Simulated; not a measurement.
# Si48C48Cl: results and run times by method

The system is a supercell of composition Si48C48Cl with a charge of −1 per cell. A run at the HSE06 level (97 atoms, 1×1×1 shifted k mesh) needed 11 s, on one NVIDIA H100 GPU and 4 threads of an AMD EPYC 7R13 (Zen 3). Every run below took under a minute.

Cell: 97 atoms, edges of 10.718, 10.718 and 10.129 Å, angles of 90°, 90° and 120°, 10.39 Å³ per atom. Single points with forces, run with an electronic-structure code. Settings: a 1×1×1 shifted k mesh; no spin polarisation. Each one ran with one NVIDIA H100 GPU and 4 threads of an AMD EPYC 7R13 (Zen 3).
- r²SCAN (plane waves to 500 eV with PAW (an earlier set)): 2.4 s; gap 2.59 eV, largest force 0.355 eV/Å
- HSE06 (plane waves to 420 eV with PAW (an earlier set)): 11 s; gap 3.18 eV, largest force 0.321 eV/Å

No ratio is drawn from the two times, since the runs differ in settings.

Each time is the wall time of a single run on a host shared with other jobs, which makes it rough. Other jobs may have used the GPU too. The times of the program are those of a development build of December 2026. Gaps lie between the cell's highest filled and lowest empty level on the k mesh. The results hold for the settings shown, and need not be converged.
